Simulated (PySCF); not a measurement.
# The cost of calculations on C3H7Br

C3H7Br has 11 atoms, and is taken here with a charge of +1 and with spin multiplicity 2. A run at the B97-2/def2-TZVPD level (231 basis functions) needed 86 s in PySCF, on 1 thread of an Arm Neoverse V1. Every run below took under five minutes.

Neighbour distances: C–Br 1.97 Å, C–C 1.51 Å, C–H 1.10 Å. Single points, run with PySCF 2.14.0 (with in-house routines). Settings: unrestricted; density fitting.

| Method | Basis | Energy (hartree) | Wall time | Hardware |
| --- | --- | --- | --- | --- |
| OPBE | def2-SVP (109 functions) | −2692.63645 | 17 s | 1 thread, Arm Neoverse V2 |
| TPSS | ma-def2-TZVP (199 functions) | −2692.30419 | 70 s | 1 thread, Arm Neoverse V1 |
| B97-2 | def2-TZVPD (231 functions) | −2693.00793 | 86 s | 1 thread, Arm Neoverse V1 |

No ratio to OPBE/def2-SVP is drawn for TPSS/ma-def2-TZVP or B97-2/def2-TZVPD, since the runs differ in hardware and settings.

Each time is the wall time of a single run on a shared host, where other jobs can slow it. The results hold for the settings shown, and need not be converged.
